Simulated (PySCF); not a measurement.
# C4H5BrO2 at 2 levels of theory: results, times and hardware

C4H5BrO2 (SMILES O=CC(Br)=CCO) has 12 atoms, and is taken here as neutral and with spin multiplicity 1. An NMR calculation at the B3LYP/pcSseg-1 level (168 basis functions) finished in 19 s in PySCF, on 1 thread of an Intel Xeon Platinum 8488C (Sapphire Rapids). Every run below took under a minute.

Neighbour distances include: C–Br 1.90 Å, C–O 1.21 to 1.41 Å, C–C 1.34 to 1.49 Å, O–H 0.96 Å. NMR calculations, computed with PySCF 2.14.0 (with in-house routines). Settings: pcSseg-1 (168 functions); density fitting. Each one ran with 1 thread of an Intel Xeon Platinum 8488C (Sapphire Rapids).

| Method | Mean C shielding (ppm) | Mean H shielding (ppm) | HOMO–LUMO gap (eV) | Wall time | Notes |
| --- | --- | --- | --- | --- | --- |
| B3LYP | 37.6 | 25.84 | 4.75 | 19 s | continuum solvent, tetrahydrofuran |
| ωB97X-D | 43.7 | 25.86 | 8.82 | 25 s | continuum solvent, dichloromethane |

No ratio is drawn from the two times, since the runs differ in settings.

Each time is the wall time of a single run on a shared host, where other jobs can slow it. The results hold for the settings shown, and need not be converged.
